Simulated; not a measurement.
# Timings for C3H3AuO: PBE, PBE0 and more

C3H3AuO has 8 atoms, and is taken here with a charge of +1 and with spin multiplicity 2. A run at the PBE0-D4/def2-TZVP level (182 basis functions) needed 9.0 s, on 4 threads of an Arm Neoverse V1, building on an earlier run. Every run below took under a minute.

Neighbour distances: Au–C 1.99 to 2.03 Å, C–O 1.13 Å, C–C 1.34 Å, C–H 1.10 Å. Single points, computed with an electronic-structure code. Settings: def2-TZVP (182 functions); unrestricted; no search from other starts; core potential; started from an earlier run. Each run used 4 threads of an Arm Neoverse V1.

| Method | Energy (hartree) | Wall time |
| --- | --- | --- |
| PBE-D4 | −326.63656 | 3.8 s |
| r²SCAN-D4 | −326.77087 | 17 s |
| PBE0-D4 | −326.58633 | 9.0 s |

No ratio to PBE-D4 is drawn for r²SCAN-D4 or PBE0-D4, because of a start from an earlier run.

The PBE0-D4 run was launched with `dft run in.yaml --threads 4 --pin off --events-out ev --progress --plain --max-ram 3916MiB`.

Times are wall-clock times, each measured once on a shared host, where other jobs can slow it. The times of the program are those of a development build of December 2026. Results belong to these settings; their convergence is not shown here.
